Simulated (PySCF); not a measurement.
# C7H12OS at 2 levels of theory: results, times and hardware

C7H12OS (SMILES C=C(C)C1CC1S(C)=O) has 21 atoms, and is taken here as neutral and with spin multiplicity 1. An NMR calculation at the PBE0/pcSseg-1 level (220 basis functions) finished in 41 s in PySCF, on 1 thread of an Arm Neoverse V1. Every run below took under five minutes.

Neighbour distances: S–O 1.46 Å, C–S 1.83 to 1.85 Å, C–C 1.33 to 1.51 Å, C–H 1.08 to 1.09 Å. NMR calculations, computed with PySCF 2.14.0 (with in-house routines). Settings: pcSseg-1 (220 functions); density fitting. Each one ran with 1 thread of an Arm Neoverse V1.

| Method | Mean C shielding (ppm) | Mean H shielding (ppm) | HOMO–LUMO gap (eV) | Wall time | Notes |
| --- | --- | --- | --- | --- | --- |
| CAM-B3LYP | 121.2 | 29.26 | 9.35 | 59 s | continuum solvent, acetone |
| PBE0 | 124.2 | 29.36 | 6.58 | 41 s |  |

No cost ratio is given, since the runs differ in settings.

Each time is the wall time of a single run on a shared host, where other jobs can slow it. Results belong to these settings; their convergence is not shown here.
